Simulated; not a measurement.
What PBE and RPA@PBE cost for C8H14O6V

C8H14O6V has 29 atoms, and is taken here as neutral and with spin multiplicity 4, which need not be its ground state. A run at the RPA@PBE/def2-TZVP level (563 basis functions) finished in 8.5 s, on one NVIDIA H100 GPU and 2 threads of an AMD EPYC 7R13 (Zen 3), building on an earlier run. Every run below took under a minute.

Neighbour distances include: V–O 1.98 to 2.19 Å, C–O 1.28 to 1.44 Å, C–C 1.41 Å, O–H 0.98 Å. Single points, computed with an electronic-structure code. Settings: unrestricted. Hardware for each run: one NVIDIA H100 GPU and 2 threads of an AMD EPYC 7R13 (Zen 3).

Method     Basis                      Energy (hartree)  Correlation energy (hartree)  Dipole (D)  Wall time  Notes
PBE-D4     def2-TZVP (563 functions)  −1707.99327       –                             3.45        7.0 s      no search from other starts; density fitting; started from an earlier run; also forces
r²SCAN-D4  def2-TZVP (563 functions)  −1708.65633       –                             3.34        9.5 s      no search from other starts; density fitting; started from an earlier run; also forces
HF         STO-3G (102 functions)     −1683.72970       –                             –           1.6 s      no search from other starts
PBE0-D4    def2-TZVP (563 functions)  −1708.00921       –                             –           9.0 s      no search from other starts; density fitting; started from an earlier run
B2GP-PLYP  def2-SVP (297 functions)   −1711.66813       –                             –           13 s       19 frozen orbitals; scalar-relativistic
MP2        def2-TZVP (563 functions)  −1706.63045       −3.02762                      –           6.0 s      19 frozen orbitals; no search from other starts; started from an earlier run
RPA@PBE    def2-TZVP (563 functions)  −1708.15498       −4.85053                      –           8.5 s      19 frozen orbitals; no search from other starts; started from an earlier run

No ratio to PBE-D4/def2-TZVP is drawn for the higher levels, because of different settings or a start from an earlier run. ⟨S²⟩ of the unrestricted determinant reaches 4.05, against 3.75 for a pure spin state.

The RPA@PBE/def2-TZVP run was launched with:
    dft run in.yaml --threads 2 --pin off --events-out ev --progress --plain --max-ram 20480MiB --backend cuda --devices 0, --max-vram 18GiB

Times are wall-clock times, each measured once on a shared host, where other jobs can slow it. Other jobs may have used the GPU too. The times of the program are those of a development build of December 2026. Unless noted, its times include a search for a lower state from other starts. Results belong to these settings; their convergence is not shown here.
